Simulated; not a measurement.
# How long does CCSD(T) take for SiNH3ICl?

SiNH3ICl (SMILES N[SiH](Cl)I) has 7 atoms, and is taken here as neutral and with spin multiplicity 1. A run at the CCSD(T)/def2-SVP level (91 basis functions) finished in 28 s, on 1 thread of an AMD EPYC (Zen 3). Every run below took under a minute.

Neighbour distances include: Si–I 2.49 Å, Si–Cl 2.07 Å, Si–N 1.71 Å, Si–H 1.48 Å. Single points, run with an electronic-structure code. Settings: core potential. Each run used 1 thread of an AMD EPYC (Zen 3).
- PBE0 (def2-TZVPD, 212 functions; also forces): 39 s; energy −1103.81244 hartree, HOMO–LUMO gap 6.82 eV, dipole 2.31 D
- MP2 (def2-TZVPP, 207 functions; 15 frozen orbitals): 24 s; energy −1102.49010 hartree, correlation energy −1.01857 hartree
- CCSD(T) (def2-SVP, 91 functions; 15 frozen orbitals): 28 s; energy −1101.69260 hartree, correlation energy −0.56675 hartree

No ratio to PBE0/def2-TZVPD is drawn for MP2/def2-TZVPP or CCSD(T)/def2-SVP, since the runs differ in settings.

Another geometry was used too. Neighbour distances include: Si–I 2.48 Å, Si–Cl 2.00 Å, Si–N 1.71 Å, Si–H 1.45 Å. Single point, computed with an electronic-structure code. Settings: def2-SVP (91 functions); no search from other starts; core potential. r²SCAN-D4 took 5.9 s on 1 thread of an AMD EPYC (Zen 3). Result: energy −1103.82174 hartree.

The CCSD(T)/def2-SVP run was launched with `dft run input.yaml --threads 1 --pin off --max-ram 2610MiB --events-out events.jsonl --progress --plain --runs-dir runs`.

Times are wall-clock times, each measured once on a host shared with other jobs, which makes it rough. The program was a development build of December 2026, and later builds may differ in speed. Unless noted, its times include a search for a lower state from other starts. Results belong to these settings; their convergence is not shown here.
